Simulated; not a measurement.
The cost of calculations on Au2HgBr3

The system is a crystal of composition Au2HgBr3. A run at the r²SCAN level (6 atoms, 8×8×4 k mesh) finished in 4.2 min, on 1 thread of an Arm Neoverse N1.

Cell: 6 atoms, space group C2/m, edges of 5.904, 5.904 and 11.376 Å, angles of 99.9°, 99.9° and 38.9°, 40.79 Å³ per atom. Single points with forces and stress, computed with an electronic-structure code. Settings: an 8×8×4 k mesh; no spin polarisation. Each run used 1 thread of an Arm Neoverse N1.

Method  Basis        Gap (eV)  Pressure (GPa)  Largest force (eV/Å)  Wall time  Notes
PBE     PAW, 420 eV  none      0.0             0.011                 6.6 min    also bands on a path, DOS, Bader charges, populations and fields on a grid
r²SCAN  PAW, 500 eV  none      −0.9            0.097                 4.2 min

No ratio is drawn from the two times, since the runs differ in settings.

The r²SCAN run was launched with:
    dft run input.yaml --threads 1 --pin off --max-ram 2560MiB --backend cpu --events-out ev --progress --plain --runs-dir out

Times are wall-clock times, each measured once on a shared host, where other jobs can slow it. The times of the program are those of a development build of December 2026. Results belong to these settings; their convergence is not shown here.
